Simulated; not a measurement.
# C5H5FO3: results and run times by method

C5H5FO3 (SMILES COC(F)=C1COC1=O) has 14 atoms, and is taken here as neutral and with spin multiplicity 1. A run at the r²SCAN-D4/def2-SVP level (151 basis functions) took 2.1 s, on 4 threads of an Arm Neoverse V1. Every run below took under ten seconds.

Neighbour distances: C–F 1.35 Å, C–O 1.19 to 1.44 Å, C–C 1.33 to 1.51 Å, C–H 1.09 Å. Single points, computed with an electronic-structure code. Each run used 4 threads of an Arm Neoverse V1.
- r²SCAN-D4 (def2-SVP, 151 functions; no search from other starts): 2.1 s; energy −518.35010 hartree
- HF (STO-3G, 50 functions): 0.22 s; energy −509.44136 hartree

No ratio is drawn from the two times, since the runs differ in settings.

The r²SCAN-D4/def2-SVP run was launched with `dft run input.yaml --threads 4 --pin off --max-ram 7830MiB --events-out events.jsonl --progress --plain --runs-dir runs`.

Times are wall-clock times, each measured once on a host shared with other jobs, which makes it rough. The program was a development build of December 2026, and later builds may differ in speed. Unless noted, its times include a search for a lower state from other starts. The results hold for the settings shown, and need not be converged.
